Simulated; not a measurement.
# How long does CCSD(T) take for C6H6OSi?

C6H6OSi (SMILES C#Cc1ccc([SiH3])o1) has 14 atoms, and is taken here as neutral and with spin multiplicity 1. A run at the CCSD(T)/def2-SVP level (146 basis functions) finished in 2.4 min, on 2 threads of an AMD EPYC (Zen 3).

Neighbour distances include: Si–C 1.87 Å, C–O 1.36 to 1.37 Å, C–C 1.21 to 1.42 Å, Si–H 1.49 Å. Single points, computed with an electronic-structure code. Hardware for each run: 2 threads of an AMD EPYC (Zen 3).

| Method | Basis | Energy (hartree) | Correlation energy (hartree) | Wall time | Notes |
| --- | --- | --- | --- | --- | --- |
| MP2 | def2-TZVPP (343 functions) | −595.80557 | −1.28249 | 49 s | 12 frozen orbitals |
| CCSD(T) | def2-SVP (146 functions) | −595.21895 | −1.14303 | 2.4 min | 12 frozen orbitals |

No ratio is drawn from the two times, since the runs differ in settings.

Another geometry was used too. Neighbour distances include: Si–C 1.87 Å, C–O 1.35 Å, C–C 1.20 to 1.41 Å, Si–H 1.46 Å. Single point, computed with an electronic-structure code. Settings: def2-SVP (146 functions); no search from other starts. r²SCAN-D4 took 9.7 s on 2 threads of an AMD EPYC (Zen 3). Result: energy −596.34684 hartree, HOMO–LUMO gap 3.97 eV.

The CCSD(T)/def2-SVP run was launched with `dft run input.yaml --threads 2 --pin off --max-ram 5220MiB --events-out events.jsonl --progress --plain --runs-dir runs`.

Times are wall-clock times, each measured once on a host shared with other jobs, which makes it rough. The times of the program are those of a development build of December 2026. Unless noted, its times include a search for a lower state from other starts. The results hold for the settings shown, and need not be converged.
